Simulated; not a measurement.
# GaN3H5F at 2 levels of theory: results, times and hardware

GaN3H5F (SMILES N[NH][Ga]([NH2])[F]) has 10 atoms, and is taken here as neutral and with spin multiplicity 3, which need not be its ground state. A run at the PBE0/def2-TZVPD level (250 basis functions) finished in 24 s, on 2 threads of an Intel Xeon 6975P-C (Granite Rapids). Every run below took under a minute.

Neighbour distances: Ga–F 1.78 Å, Ga–N 1.82 Å, N–N 1.40 Å, N–H 1.01 to 1.02 Å. Single point, run with an electronic-structure code. Settings: def2-TZVPD (250 functions); unrestricted. PBE0 took 24 s on 2 threads of an Intel Xeon 6975P-C (Granite Rapids). Result: energy −2191.41366 hartree.

Another geometry was used too. Neighbour distances: Ga–F 1.76 Å, Ga–N 1.86 to 1.91 Å, N–N 1.41 Å, N–H 1.01 to 1.02 Å. Single point, run with an electronic-structure code. Settings: def2-SVP (113 functions); unrestricted; no search from other starts. r²SCAN-D4 took 2.3 s on 2 threads of an Intel Xeon 6975P-C (Granite Rapids). Result: energy −2191.26965 hartree.

The PBE0/def2-TZVPD run was launched with `dft run input.yaml --threads 2 --pin off --max-ram 4350MiB --events-out events.jsonl --progress --plain --runs-dir runs`.

Each time is the wall time of a single run on a shared host, where other jobs can slow it. The times of the program are those of a development build of December 2026. Unless noted, its times include a search for a lower state from other starts. The results hold for the settings shown, and need not be converged.
